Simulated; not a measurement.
# How long does CCSDT(Q) take for BHCl2?

BHCl2 has 4 atoms, and is taken here as neutral and with spin multiplicity 5, which need not be its ground state. A run at the CCSDT(Q)/cc-pVDZ level (55 basis functions) needed 1.9 min, on 1 thread of an Arm Neoverse V2.

Neighbour distances: B–Cl 1.74 Å, B–H 1.27 Å. Single points, run with an electronic-structure code. Settings: cc-pVDZ (55 functions); unrestricted. Hardware for each run: 1 thread of an Arm Neoverse V2.

| Method | Energy (hartree) | Correlation energy (hartree) | Wall time | Notes |
| --- | --- | --- | --- | --- |
| PBE | −945.03606 | – | 12 s |  |
| B97M-V | −945.21083 | – | 29 s |  |
| r²SCAN | −945.37473 | – | 18 s |  |
| HF | −943.86320 | – | 1.9 s |  |
| B3LYP | −945.47161 | – | 2.9 s |  |
| PBE0 | −945.10652 | – | 3.2 s |  |
| ωB97M-V | −945.35662 | – | 14 s |  |
| B2PLYP | −945.10584 | – | 4.7 s | 11 frozen orbitals |
| RPA@PBE | −944.41710 | −0.64304 | 18 s | 11 frozen orbitals |
| CCSD(T) | −944.23998 | −0.37678 | 12 s | 11 frozen orbitals |
| BCCD(T) | −944.24047 | −0.37727 | 12 s | 11 frozen orbitals |
| CCSDT(Q) | −944.24308 | −0.37987 | 1.9 min | 11 frozen orbitals |

No ratio to PBE is drawn for the higher levels, because of searches for a lower state. CCSDT(Q) lies 3.10 millihartree below CCSD(T).

The CCSDT(Q) run was launched with `dft run in.yaml --threads 1 --pin off --events-out ev --progress --plain --max-ram 2393MiB`.

Each time is the wall time of a single run on a shared host, where other jobs can slow it. The times of the program are those of a development build of December 2026. Unless noted, its times include a search for a lower state from other starts. The results hold for the settings shown, and need not be converged.
